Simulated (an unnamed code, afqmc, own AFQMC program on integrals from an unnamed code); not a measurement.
# Timings for InH3: PBE, CCSDT(Q) and more

InH3 has 4 atoms, and is taken here with a charge of +1 and with spin multiplicity 2. A run at the CCSDT(Q)/def2-TZVPP level (92 basis functions) took 93 s in the unnamed code, on 1 thread of an Arm Neoverse V2.

Neighbour distances: In–H 1.67 Å. No bond of normal length joins InH2 and H, which come within 2.35 Å. The geometry need not be a minimum. Single points, computed with the unnamed code. Settings: core potential.

| Method | Basis | Energy (hartree) | Correlation energy (hartree) | Wall time | Hardware | Notes |
| --- | --- | --- | --- | --- | --- | --- |
| PBE | def2-TZVPP (92 functions) | −191.53423 | – | 1.7 s | 1 thread, Arm Neoverse V2 | unrestricted |
| B97M-V | def2-TZVPP (92 functions) | −191.53979 | – | 9.0 s | 1 thread, Arm Neoverse V2 | unrestricted |
| r²SCAN | def2-TZVPP (92 functions) | −191.60721 | – | 4.0 s | 1 thread, Arm Neoverse V2 | unrestricted |
| HF | def2-TZVPP (92 functions) | −190.59859 | – | 1.1 s | 1 thread, Arm Neoverse V2 | unrestricted |
| B3LYP | def2-TZVPP (92 functions) | −191.61066 | – | 2.6 s | 1 thread, Arm Neoverse V2 | unrestricted |
| PBE0 | def2-TZVPP (92 functions) | −191.53527 | – | 1.9 s | 1 thread, Arm Neoverse V2 | unrestricted |
| ωB97M-V | def2-TZVPP (92 functions) | −191.46722 | – | 8.0 s | 1 thread, Arm Neoverse V2 | unrestricted |
| PBE-QIDH | def2-TZVPP (92 functions) | −191.24767 | – | 2.6 s | 1 thread, Arm Neoverse V2 | 9 frozen orbitals; unrestricted |
| MP2 | def2-SVP (41 functions) | −190.63593 | −0.04751 | 0.54 s | 1 thread, Arm Neoverse V2 | 9 frozen orbitals; restricted open-shell; no search from other starts |
| RPA@PBE | def2-TZVPP (92 functions) | −190.73572 | −0.16250 | 2.5 s | 1 thread, Arm Neoverse V2 | 9 frozen orbitals; unrestricted |
| MRCISD+Q(3,3) | def2-SVP (41 functions) | −190.65388 | – | 1.1 s | 1 thread, Arm Neoverse V2 | frozen core; restricted open-shell; scalar-relativistic |
| CCSD(T) | def2-TZVPP (92 functions) | −190.67300 | −0.07441 | 2.8 s | 1 thread, Arm Neoverse V2 | 9 frozen orbitals; unrestricted |
| CCSD(T) | def2-QZVPP (172 functions) | −190.67741 | −0.07698 | 4.0 min | 1 thread, Arm Neoverse V1 | 9 frozen orbitals; unrestricted |
| CCSDT | def2-SVP (41 functions) | −190.65325 | −0.06450 | 1.9 s | 1 thread, Intel Xeon 6975P-C (Granite Rapids) | 9 frozen orbitals; unrestricted |
| CCSDT(Q) | def2-TZVPP (92 functions) | −190.67333 | −0.07474 | 93 s | 1 thread, Arm Neoverse V2 | 9 frozen orbitals; unrestricted |
| CCSDTQ | def2-SVP (41 functions) | −190.65328 | −0.06452 | 16 s | 1 × NVIDIA H100 + 1 thread, AMD EPYC 7R13 (Zen 3) | 9 frozen orbitals; unrestricted |
| full CI | def2-SVP (41 functions) | −190.65323 | – | 5.5 s | 1 thread, Arm Neoverse V2 | 9 frozen orbitals; restricted open-shell |

No ratio to PBE/def2-TZVPP is drawn for the higher levels, because of different hardware or settings or searches for a lower state. CCSDT(Q)/def2-TZVPP lies 0.33 millihartree below CCSD(T)/def2-TZVPP.

The geometry is the same as above. Single points, computed with afqmc (an in-house AFQMC program). Settings: def2-SVP (41 functions); unrestricted; 5 correlated electrons; integrals made beforehand.

| Method | Energy (hartree) | Hardware | Notes |
| --- | --- | --- | --- |
| AFQMC/HF | −190.65240 | 1 thread, Arm Neoverse V1 | phaseless, with the HF trial state; statistical error 0.80 millihartree |
| AFQMC/HF | −190.65347 | 1 × NVIDIA H100 + 2 threads, AMD EPYC 7R13 (Zen 3) | phaseless, with the HF trial state; statistical error 0.40 millihartree |

The CCSDT(Q)/def2-TZVPP run was launched with `dft run in.yaml --threads 1 --pin off --events-out ev --progress --plain --max-ram 2393MiB`.

Times are wall-clock times, each measured once on a shared host, where other jobs can slow it. Other jobs may have used the GPU too. The unnamed code was a development build of December 2026, and later builds may differ in speed. Unless noted, its times include a search for a lower state from other starts. Results belong to these settings; their convergence is not shown here.
